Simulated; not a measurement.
# CH5B2: results and run times by method

CH5B2 has 8 atoms, and is taken here as neutral and with spin multiplicity 2. A run at the CCSD(T)/def2-TZVPP level (163 basis functions) needed 47 s, on 2 threads of an Arm Neoverse V2. Every run below took under a minute.

Neighbour distances: B–C 1.54 Å, B–B 1.67 Å, C–H 1.09 to 1.10 Å, B–H 1.18 to 1.33 Å. Single points, run with an electronic-structure code. Settings: def2-TZVPP (163 functions); unrestricted. Each run used 2 threads of an Arm Neoverse V2.
- PBE-D4: 1.9 s; energy −90.61158 hartree
- r²SCAN-D4: 4.0 s; energy −90.69653 hartree
- B3LYP-D4: 2.4 s; energy −90.77289 hartree
- PBE0-D4: 2.4 s; energy −90.63330 hartree
- ωB97M-V: 7.5 s; energy −90.69064 hartree
- CCSD(T) (3 frozen orbitals): 47 s; energy −90.51253 hartree, correlation energy −0.43196 hartree

No ratio to PBE-D4 is drawn for the higher levels, because of different settings or searches for a lower state.

The CCSD(T) run was launched with `dft run in.yaml --threads 2 --pin off --events-out ev --progress --plain --max-ram 4352MiB`.

Each time is the wall time of a single run on a host shared with other jobs, which makes it rough. The times of the program are those of a development build of December 2026. Unless noted, its times include a search for a lower state from other starts. Results belong to these settings; their convergence is not shown here.
